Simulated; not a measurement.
# BaIn2Te4: results and run times by method

The system is a crystal of composition BaIn2Te4. A relaxation of cell and atoms at the r²SCAN+rVV10 level (7 atoms, 6×6×6 k mesh) took 5.0 min, on 2 threads of an AMD EPYC 7R13 (Zen 3).

Starting cell: 7 atoms, space group I4/mmm, edges of 6.635 Å, angles of 103.2°, 103.2° and 122.9°, 30.76 Å³ per atom. Relaxation of cell and atoms, run with an electronic-structure code. Further output: fields on a grid. Settings: plane waves to 500 eV with PAW; a 6×6×6 k mesh; no spin polarisation. r²SCAN+rVV10 took 5.0 min on 2 threads of an AMD EPYC 7R13 (Zen 3). Result: relaxed volume 35.06 Å³/atom, no gap.

Starting cell: 14 atoms, space group P1, edges of 6.704, 13.118 and 6.627 Å, angles of 102.7°, 103.2° and 122.4°, 31.12 Å³ per atom. Relaxation of cell and atoms, run with an electronic-structure code. Settings: plane waves to 420 eV with PAW; a 4×4×4 k mesh; no spin polarisation. PBEsol took 5.9 min on one NVIDIA H100 GPU and 2 threads of an AMD EPYC 7R13 (Zen 3). Result: relaxed volume 33.76 Å³/atom, no gap.

The r²SCAN+rVV10 run was launched with `dft run input.yaml --threads 2 --pin off --max-ram 20275MiB --backend cpu --events-out ev --progress --plain --runs-dir out`.

Times are wall-clock times, each measured once on a shared host, where other jobs can slow it. Other jobs may have used the GPU too. The times of the program are those of a development build of December 2026. The results hold for the settings shown, and need not be converged.
